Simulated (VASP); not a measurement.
# What PBE and r²SCAN cost for Li2Au2I7

The system is a supercell of composition Li2Au2I7. A run at the r²SCAN level (11 atoms, 2×4×3 shifted k mesh) finished in 29 min in VASP, with 1 MPI rank on an Intel Xeon.

Cell: 11 atoms, edges of 12.799, 4.472 and 7.139 Å, angles of 91°, 93.6° and 91.1°, 37.06 Å³ per atom. Single point with forces, stress and populations, run with VASP 6.6.1. Settings: plane waves to 650 eV with PAW (Au, I, Li_sv); a 2×4×3 shifted k mesh; spin-polarised. PBE took 17 min with 1 MPI rank on an Intel Xeon (Emerald Rapids). Result: gap 0.16 eV, pressure 1.6 GPa, largest force 2.914 eV/Å, net moment 1.00 μB.

The forces show that the atoms are well away from equilibrium.

Another structure of this composition: 11 atoms, edges of 12.842, 4.319 and 7.056 Å, angles of 90.2°, 93.1° and 90.4°, 35.53 Å³ per atom. Single point with forces and stress, run with VASP 6.6.1. Settings: plane waves to 720 eV with PAW (Au, I, Li_sv); a 2×4×3 shifted k mesh; no spin polarisation. r²SCAN took 29 min with 1 MPI rank on an Intel Xeon. Result: no gap, pressure 1.7 GPa, largest force 4.230 eV/Å.

The forces show that the atoms are well away from equilibrium. The time of r²SCAN includes a first step with PBE, which took 9.9 min.

Each step of the r²SCAN run was launched with `mpirun -np 1 vasp_std > vasp.out`.

Times are wall-clock times, each measured once on a shared host, where other jobs can slow it. Gaps lie between the cell's highest filled and lowest empty level on the k mesh. The results hold for the settings shown, and need not be converged.
